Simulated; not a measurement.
# How long does MP2 take for C3LiO?

C3LiO has 5 atoms, and is taken here as neutral and with spin multiplicity 2. A run at the MP2/def2-TZVPP level (143 basis functions) finished in 6.6 s, on 1 thread of an Arm Neoverse V1. Every run below took under a minute.

Neighbour distances: C–O 1.22 Å, C–C 1.26 to 1.39 Å, Li–O 2.06 Å, Li–C 2.07 to 2.29 Å. Single points, run with an electronic-structure code. Settings: unrestricted. Each one ran with 1 thread of an Arm Neoverse V1.

| Method | Basis | Energy (hartree) | Correlation energy (hartree) | Dipole (D) | Wall time | Notes |
| --- | --- | --- | --- | --- | --- | --- |
| PBE0 | def2-TZVPD (168 functions) | −196.76722 | – | 4.87 | 11 s | also forces |
| MP2 | def2-TZVPP (143 functions) | −196.55806 | −0.68092 | – | 6.6 s | 4 frozen orbitals |
| CCSD(T) | def2-SVP (65 functions) | −196.21882 | −0.57104 | – | 9.9 s | 4 frozen orbitals |

No ratio to PBE0/def2-TZVPD is drawn for MP2/def2-TZVPP or CCSD(T)/def2-SVP, since the runs differ in settings.

Another geometry was used too. Neighbour distances: C–O 1.22 Å, C–C 1.24 to 1.37 Å, Li–O 1.91 Å, Li–C 2.12 to 2.29 Å. Single point, run with an electronic-structure code. Settings: def2-SVP (65 functions); unrestricted; no search from other starts. r²SCAN-D4 took 3.6 s on 1 thread of an Arm Neoverse V1. Result: energy −196.67496 hartree.

The MP2/def2-TZVPP run was launched with `dft run input.yaml --threads 1 --pin off --max-ram 2610MiB --events-out events.jsonl --progress --plain --runs-dir runs`.

Each time is the wall time of a single run on a host shared with other jobs, which makes it rough. The program was a development build of December 2026, and later builds may differ in speed. Unless noted, its times include a search for a lower state from other starts. Results belong to these settings; their convergence is not shown here.
